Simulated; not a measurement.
# How long does r²SCAN take for C4H4BrClO2?

C4H4BrClO2 (SMILES O=C1COC1C(Cl)Br) has 12 atoms, and is taken here as neutral and with spin multiplicity 1. A run at the r²SCAN-D4/def2-SVP level (154 basis functions) needed 2.6 s, on 4 threads of an Arm Neoverse V1. Every run below took under ten seconds.

Neighbour distances include: C–Br 1.94 Å, C–Cl 1.78 Å, C–O 1.19 to 1.43 Å, C–C 1.51 to 1.53 Å. Single points, run with an electronic-structure code. Each one ran with 4 threads of an Arm Neoverse V1.

| Method | Basis | Energy (hartree) | Wall time | Notes |
| --- | --- | --- | --- | --- |
| r²SCAN-D4 | def2-SVP (154 functions) | −3338.70050 | 2.6 s | no search from other starts |
| HF | STO-3G (61 functions) | −3298.84229 | 0.36 s |  |

No ratio is drawn from the two times, since the runs differ in settings.

The r²SCAN-D4/def2-SVP run was launched with `dft run input.yaml --threads 4 --pin off --max-ram 7830MiB --events-out events.jsonl --progress --plain --runs-dir runs`.

Times are wall-clock times, each measured once on a shared host, where other jobs can slow it. The program was a development build of December 2026, and later builds may differ in speed. Unless noted, its times include a search for a lower state from other starts. Results belong to these settings; their convergence is not shown here.
